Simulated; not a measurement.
# What PBEsol and HSE06 cost for MgCdO2

The system is a periodic cell of composition MgCdO2. A run at the HSE06 level (64 atoms, 1×1×1 k mesh) needed 4.7 min, on 7 threads of an Arm Neoverse V2. Every run below took under five minutes.

Cell: 64 atoms, space group P1, edges of 8.978 Å, angles of 90°, 11.31 Å³ per atom. Single point with forces, populations and analysis of states, run with an electronic-structure code. Settings: plane waves to 420 eV with PAW; a 1×1×1 k mesh; no spin polarisation. HSE06 took 4.7 min on 7 threads of an Arm Neoverse V2. Result: gap 1.94 eV, largest force 0.177 eV/Å.

Starting cell: 64 atoms, space group P1, edges of 8.905 Å, angles of 90°, 11.03 Å³ per atom. Relaxation of the atoms and part of the cell, run with an electronic-structure code. Further output: populations. Settings: plane waves to 420 eV with PAW; a 1×1×1 shifted k mesh; no spin polarisation. PBEsol took 38 s on 7 threads of an Arm Neoverse V2. Result: relaxed volume 11.31 Å³/atom, gap 3.36 eV.

Times are wall-clock times, each measured once on a shared host, where other jobs can slow it. The times of the program are those of a development build of December 2026. Gaps are read on the k mesh, which can miss the band edges. The 1×1×1 mesh is coarse, and a denser one would cost more. Results belong to these settings; their convergence is not shown here.
